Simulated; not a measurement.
# CH2FSiZn: results and run times by method

CH2FSiZn (SMILES C=[Si][Zn][F]) has 6 atoms, and is taken here as neutral and with spin multiplicity 2. A run at the r²SCAN-D4/def2-SVP level (87 basis functions) finished in 4.5 s, on 2 threads of an Intel Xeon at 2.7 GHz.

Neighbour distances: Zn–Si 2.38 Å, Zn–F 1.84 Å, Si–C 1.78 Å, C–H 1.08 Å. Single points, run with an electronic-structure code. Settings: unrestricted. Each run used 2 threads of an Intel Xeon at 2.7 GHz.
- r²SCAN-D4 (def2-SVP, 87 functions; no search from other starts): 4.5 s; energy −2207.38615 hartree
- HF (STO-3G, 39 functions): 23 s; energy −2179.58892 hartree

No ratio is drawn from the two times, since the runs differ in settings. ⟨S²⟩ of the unrestricted determinant reaches 2.40, against 0.75 for a pure spin state.

The r²SCAN-D4/def2-SVP run was launched with `dft run input.yaml --threads 2 --pin off --max-ram 4350MiB --events-out events.jsonl --progress --plain --runs-dir runs`.

Each time is the wall time of a single run on a host shared with other jobs, which makes it rough. The program was a development build of December 2026, and later builds may differ in speed. Unless noted, its times include a search for a lower state from other starts. Results belong to these settings; their convergence is not shown here.
